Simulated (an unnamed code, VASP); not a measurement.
# ZrSi2Sb4 at 2 levels of theory: results, times and hardware

The system is a crystal of composition ZrSi2Sb4. A relaxation of cell and atoms at the r²SCAN+rVV10 level (7 atoms, 6×6×6 k mesh) took 1.7 min in the unnamed code, on 4 threads of an Arm Neoverse V2.

Starting cell: 7 atoms, space group I-42m, edges of 7.661 Å, angles of 137.5°, 137.5° and 61.7°, 29.02 Å³ per atom. Relaxation of cell and atoms, computed with the unnamed code. Further output: fields on a grid. Settings: plane waves to 500 eV with PAW; a 6×6×6 k mesh; no spin polarisation. r²SCAN+rVV10 took 1.7 min on 4 threads of an Arm Neoverse V2. Result: relaxed volume 29.98 Å³/atom, no gap.

The cell is the same as at the start above. Single point with forces and stress, run with VASP 6.6.1. Settings: plane waves to 500 eV with PAW (Sb, Si, Zr_sv); a 6×6×6 k mesh; no spin polarisation; PBEsol with 1 MPI rank on an AMD EPYC (Zen 3). Result: no gap, pressure 0.3 GPa, largest force 0.061 eV/Å.

The r²SCAN+rVV10 run was launched with `dft run input.yaml --threads 4 --pin off --max-ram 4608MiB --backend cpu --events-out ev --progress --plain --runs-dir out`.

Times are wall-clock times, each measured once on a shared host, where other jobs can slow it. The times of the unnamed code are those of a development build of December 2026. The results hold for the settings shown, and need not be converged.
